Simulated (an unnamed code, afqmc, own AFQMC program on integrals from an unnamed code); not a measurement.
# The cost of calculations on CuN

CuN has 2 atoms, and is taken here as neutral and with spin multiplicity 3, which need not be its ground state. A run at the CCSD(T)/def2-QZVPP level (157 basis functions) finished in 73 s in the unnamed code, on one NVIDIA H100 GPU and 2 threads of an AMD EPYC 7R13 (Zen 3).

Neighbour distances: Cu–N 1.74 Å. Single points, run with the unnamed code. Settings: unrestricted.

| Method | Basis | Energy (hartree) | Correlation energy (hartree) | Wall time | Hardware | Notes |
| --- | --- | --- | --- | --- | --- | --- |
| PBE | def2-SVP (45 functions) | −1694.54001 | – | 4.5 s | 1 thread, Arm Neoverse V1 |  |
| r²SCAN | def2-SVP (45 functions) | −1694.80635 | – | 4.7 s | 1 thread, Arm Neoverse V1 |  |
| HF | def2-SVP (45 functions) | −1692.99635 | – | 3.6 s | 1 thread, Arm Neoverse V1 |  |
| B3LYP | def2-SVP (45 functions) | −1694.89239 | – | 2.3 s | 1 thread, Arm Neoverse V1 |  |
| PBE0 | def2-SVP (45 functions) | −1694.53491 | – | 2.3 s | 1 thread, Arm Neoverse V1 |  |
| ωB97M-V | def2-SVP (45 functions) | −1694.73108 | – | 9.5 s | 1 thread, Arm Neoverse V1 |  |
| PBE-QIDH | def2-SVP (45 functions) | −1694.18267 | – | 7.5 s | 1 thread, Arm Neoverse V1 | 10 frozen orbitals |
| MP2 | def2-QZVPP (157 functions) | −1694.03405 | −0.69131 | 52 s | 1 thread, Intel Xeon Platinum 8375C (Ice Lake) | 10 frozen orbitals |
| RPA@PBE | def2-SVP (45 functions) | −1693.54731 | −0.61874 | 5.5 s | 1 thread, Arm Neoverse V1 | 10 frozen orbitals |
| CCSD(T) | def2-SVP (45 functions) | −1693.41007 | −0.41372 | 32 s | 1 thread, Arm Neoverse V1 | 10 frozen orbitals |
| CCSD(T) | def2-QZVPP (157 functions) | −1694.00913 | −0.66639 | 73 s | 1 × NVIDIA H100 + 2 threads, AMD EPYC 7R13 (Zen 3) | 10 frozen orbitals |
| CCSDT(Q) | def2-SVP (45 functions) | −1693.41115 | −0.41480 | 85 s | 1 thread, Arm Neoverse V1 | 10 frozen orbitals |

No ratio to PBE/def2-SVP is drawn for the higher levels, because of different hardware or settings or searches for a lower state. ⟨S²⟩ of the unrestricted determinant reaches 2.23, against 2.00 for a pure spin state. CCSDT(Q)/def2-SVP lies 1.08 millihartree below CCSD(T)/def2-SVP. The T1 diagnostic reaches 0.056, so coupled cluster is less dependable here than usual.

The geometry is the same as above. Single point, computed with afqmc (an in-house AFQMC program). Settings: def2-SVP (45 functions); unrestricted; 16 correlated electrons; integrals made beforehand. AFQMC/HF (phaseless, with the HF trial state; statistical error 3.50 millihartree) result: energy −1693.42029 hartree.

The CCSD(T)/def2-QZVPP run was launched with `dft run in.yaml --threads 2 --pin off --events-out ev --progress --plain --max-ram 24576MiB --backend cuda --devices 0, --max-vram 18GiB`.

Times are wall-clock times, each measured once on a host shared with other jobs, which makes it rough. Other jobs may have used the GPU too. The unnamed code was a development build of December 2026, and later builds may differ in speed. Unless noted, its times include a search for a lower state from other starts. Results belong to these settings; their convergence is not shown here.
